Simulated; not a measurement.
How long does r²SCAN take for LuZrO3?

The system is a crystal of composition LuZrO3. A relaxation of cell and atoms at the r²SCAN level (5 atoms, 9×9×9 k mesh) needed 45 s, on 2 threads of an Arm Neoverse V2, building on an earlier run. Every run below took under a minute.

Starting cell: 5 atoms, space group Pm-3m, edges of 3.970 Å, angles of 90°, 12.52 Å³ per atom. Relaxation of cell and atoms, run with an electronic-structure code. Further output: DOS, Bader charges, populations and fields on a grid. Settings: plane waves to 500 eV with PAW; a 9×9×9 k mesh; no spin polarisation; started from an earlier run. r²SCAN took 45 s on 2 threads of an Arm Neoverse V2. Result: relaxed volume 14.15 Å³/atom, no gap.

Starting cell: 5 atoms, space group Pmmm, edges of 3.787, 3.910 and 4.116 Å, angles of 90°, 12.19 Å³ per atom. Relaxation of cell and atoms, run with an electronic-structure code. Settings: plane waves to 420 eV with PAW; a 4×4×4 k mesh; no spin polarisation. PBE took 39 s on 1 thread of an Arm Neoverse V1. Result: relaxed volume 14.48 Å³/atom, no gap.

The r²SCAN run was launched with:
    dft run input.yaml --threads 2 --pin off --max-ram 2560MiB --backend cpu --events-out ev --progress --plain --runs-dir out

Each time is the wall time of a single run on a host shared with other jobs, which makes it rough. The times of the program are those of a development build of December 2026. The results hold for the settings shown, and need not be converged.
